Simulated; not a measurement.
C2H4OSi: results and run times by method

C2H4OSi has 8 atoms, and is taken here as neutral and with spin multiplicity 1. A geometry optimisation at the PBE0-D4/def2-TZVP level (154 basis functions) needed 64 s, on 2 threads of an Intel Xeon Platinum 8488C (Sapphire Rapids). Every run below took under five minutes.

Neighbour distances at the start include: Si–C 1.85 Å, C–C 1.24 Å, Si–H 1.54 Å, O–H 0.97 to 0.98 Å. No bond of normal length joins H2O and C2H2Si, which come within 2.37 Å. Geometry optimisation, run with an electronic-structure code. Settings: def2-TZVP (154 functions). PBE0-D4 took 64 s on 2 threads of an Intel Xeon Platinum 8488C (Sapphire Rapids). Result: energy −442.99816 hartree, dipole 3.83 D.

Neighbour distances at the start include: Si–C 1.34 Å, C–C 1.33 Å, Si–H 1.42 Å, O–H 0.97 Å. No bond of normal length joins H2O and C2H2Si, which come within 1.81 Å. Geometry optimisation, run with an electronic-structure code. Settings: def2-SVP (80 functions). PBE-D4 took 41 s on 2 threads of an Intel Xeon Platinum 8488C (Sapphire Rapids). Result: energy −442.65862 hartree, dipole 2.26 D.

The PBE0-D4/def2-TZVP run was launched with:
    dft run in.yaml --threads 2 --pin off --events-out ev --progress --plain --max-ram 4352MiB

Times are wall-clock times, each measured once on a shared host, where other jobs can slow it. The program was a development build of December 2026, and later builds may differ in speed. Unless noted, its times include a search for a lower state from other starts. Results belong to these settings; their convergence is not shown here.
